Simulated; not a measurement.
# C2H3AlP at 2 levels of theory: results, times and hardware

C2H3AlP has 7 atoms, and is taken here with a charge of −1 and with spin multiplicity 1. A run at the r²SCAN-D4/def2-SVPD level (112 basis functions) took 3.6 s, on 2 threads of an Intel Xeon at 2.5 GHz (Skylake/Cascade Lake). Every run below took under ten seconds.

Neighbour distances include: Al–P 2.54 Å, C–P 1.75 Å, Al–C 1.93 Å, Al–H 1.62 Å. Single points, run with an electronic-structure code. Each one ran with 2 threads of an Intel Xeon at 2.5 GHz (Skylake/Cascade Lake).

| Method | Basis | Energy (hartree) | HOMO–LUMO gap (eV) | Wall time | Notes |
| --- | --- | --- | --- | --- | --- |
| r²SCAN-D4 | def2-SVPD (112 functions) | −661.42597 | 1.40 | 3.6 s | no search from other starts |
| HF | STO-3G (31 functions) | −652.11484 | – | 0.30 s |  |

No cost ratio is given, since the runs differ in settings. The highest filled level lies above zero in at least one run, where the extra charge is then held only by the finite basis.

The r²SCAN-D4/def2-SVPD run was launched with `dft run input.yaml --threads 2 --pin off --max-ram 4350MiB --events-out events.jsonl --progress --plain --runs-dir runs`.

Times are wall-clock times, each measured once on a shared host, where other jobs can slow it. The times of the program are those of a development build of December 2026. Unless noted, its times include a search for a lower state from other starts. The results hold for the settings shown, and need not be converged.
